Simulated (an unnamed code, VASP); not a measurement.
# SrSi2: results and run times by method

The system is a crystal of composition SrSi2. A run at the r²SCAN level (3 atoms, 9×9×9 k mesh) finished in 2.2 min in VASP, with 1 MPI rank on an AMD EPYC 7R13 (Zen 3).

Starting cell: 3 atoms, space group Fm-3m, edges of 4.318 Å, angles of 60°, 18.98 Å³ per atom. Relaxation of cell and atoms, run with the unnamed code. Settings: plane waves to 420 eV with PAW; a 6×6×6 k mesh; no spin polarisation; PBEsol. Result: relaxed volume 26.53 Å³/atom, no gap.

Another cell: 3 atoms, space group Fm-3m, edges of 4.458 Å, angles of 60°, 20.88 Å³ per atom. Single point, computed with VASP 6.6.1. Settings: plane waves to 550 eV with PAW (Si, Sr_sv); a 9×9×9 k mesh; no spin polarisation. r²SCAN took 2.2 min with 1 MPI rank on an AMD EPYC 7R13 (Zen 3). Result: no gap, pressure 18.8 GPa.

The time of r²SCAN includes a first step with PBE, which took 35 s. A busy host probably lengthened the run of r²SCAN.

Each step of the r²SCAN run was launched with `mpirun -np 1 vasp_std > vasp.out`.

Each time is the wall time of a single run on a shared host, where other jobs can slow it. The unnamed code was a development build of December 2026. Results belong to these settings; their convergence is not shown here.
